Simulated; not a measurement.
# Mg32AgO32: results and run times by method

The system is a supercell of composition Mg32AgO32. A run at the HSE06 level (65 atoms, 1×1×1 shifted k mesh) needed 18 s, on one NVIDIA GB200 GPU and 8 threads of an Arm Neoverse V2. Every run below took under a minute.

Cell: 65 atoms, edges of 8.429 Å, angles of 90°, 9.21 Å³ per atom. Single point with forces, populations and analysis of states, run with an electronic-structure code. Settings: plane waves to 420 eV with PAW; a 1×1×1 shifted k mesh; spin-polarised; symmetry off. HSE06 took 18 s on one NVIDIA GB200 GPU and 8 threads of an Arm Neoverse V2. Result: gap 1.06 eV, largest force 0.260 eV/Å, net moment 1.00 μB.

Starting cell: 65 atoms, edges of 8.429 Å, angles of 90°, 9.21 Å³ per atom. Its atoms' positions may differ from those above. Relaxation of the atoms, computed with an electronic-structure code. Further output: populations. Settings: plane waves to 420 eV with PAW; a 1×1×1 shifted k mesh; spin-polarised; symmetry off. PBEsol took 4.6 s on one NVIDIA GB200 GPU and 8 threads of an Arm Neoverse V2. Result: gap 0.25 eV, net moment 1.00 μB.

The HSE06 run was launched with `dft run in.yaml --threads 8 --pin off --max-ram 118750MiB --runs-dir r --events-out ev --progress --plain --backend cuda --devices 0, --max-vram 170GiB`.

Each time is the wall time of a single run on a shared host, where other jobs can slow it. Other jobs may have used the GPU too. The times of the program are those of a development build of December 2026. With spin, its times can include a search for a lower state. Gaps lie between the cell's highest filled and lowest empty level on the k mesh. The 1×1×1 mesh is coarse, and a denser one would cost more. Results belong to these settings; their convergence is not shown here.
